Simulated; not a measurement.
# Timings for Ga2AlP3: PBE, HSE06 and more

The system is a crystal of composition Ga2AlP3. A run at the HSE06 level (6 atoms, 6×6×6 k mesh) finished in 5.1 min, on 4 threads of an Arm Neoverse V2. Every run below took under ten minutes.

Cell: 6 atoms, space group I-4m2, edges of 8.631 Å, angles of 154.1°, 154.1° and 36.9°, 20.36 Å³ per atom. Single points with forces, stress and bands on a path, run with an electronic-structure code. Settings: no spin polarisation. Each one ran with 4 threads of an Arm Neoverse V2.

| Method | Basis | k mesh | Gap (eV) | Pressure (GPa) | Largest force (eV/Å) | Wall time |
| --- | --- | --- | --- | --- | --- | --- |
| PBE | PAW, 420 eV | 10×10×10 | 1.62 | 2.1 | 0.071 | 14 s |
| r²SCAN | PAW, 500 eV | 10×10×10 | 1.90 | 0.0 | 0.003 | 21 s |
| HSE06 | PAW, 420 eV | 6×6×6 | 2.27 | 0.4 | 0.044 | 5.1 min |
| PBE0 | PAW, 420 eV | 6×6×6 | 2.94 | 0.2 | 0.035 | 5.5 min |

No ratio to PBE is drawn for r²SCAN, HSE06 or PBE0, since the runs differ in settings.

Starting cell: 6 atoms, space group I-4m2, edges of 8.702 Å, angles of 154.1°, 154.1° and 36.9°, 20.88 Å³ per atom. Relaxation of cell and atoms, computed with an electronic-structure code. Settings: plane waves to 500 eV with PAW; an 8×8×8 k mesh; no spin polarisation. r²SCAN took 41 s on 4 threads of an Arm Neoverse V2. Result: relaxed volume 20.36 Å³/atom, gap 1.90 eV.

The HSE06 run was launched with `dft run input.yaml --threads 4 --pin off --max-ram 6451MiB --backend cpu --events-out ev --progress --plain --runs-dir out`.

Each time is the wall time of a single run on a host shared with other jobs, which makes it rough. The times of the program are those of a development build of December 2026. Gaps are read on the k mesh, which can miss the band edges. The results hold for the settings shown, and need not be converged.
